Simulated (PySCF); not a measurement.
C8H4O2 at 2 levels of theory: results, times and hardware

C8H4O2 (SMILES C#Cc1cc2occc2o1) has 14 atoms, and is taken here as neutral and with spin multiplicity 1. An NMR calculation at the PBE0/pcSseg-1 level (190 basis functions) needed 30 s in PySCF, on 1 thread of an Arm Neoverse V1. Every run below took under a minute.

Neighbour distances: C–O 1.34 to 1.37 Å, C–C 1.20 to 1.41 Å, C–H 1.05 to 1.07 Å. NMR calculations, run with PySCF 2.14.0 (with in-house routines). Settings: density fitting. Hardware for each run: 1 thread of an Arm Neoverse V1.

Method  Basis                      Mean C shielding (ppm)  Mean H shielding (ppm)  HOMO–LUMO gap (eV)  Wall time  Notes
LDA     def2-SVPD (238 functions)  73.8                    25.38                   3.19                59 s
PBE0    pcSseg-1 (190 functions)   62.2                    25.55                   4.91                30 s       also field gradients and a triplet excitation

No ratio is drawn from the two times, since the runs differ in settings.

Times are wall-clock times, each measured once on a host shared with other jobs, which makes it rough. Results belong to these settings; their convergence is not shown here.
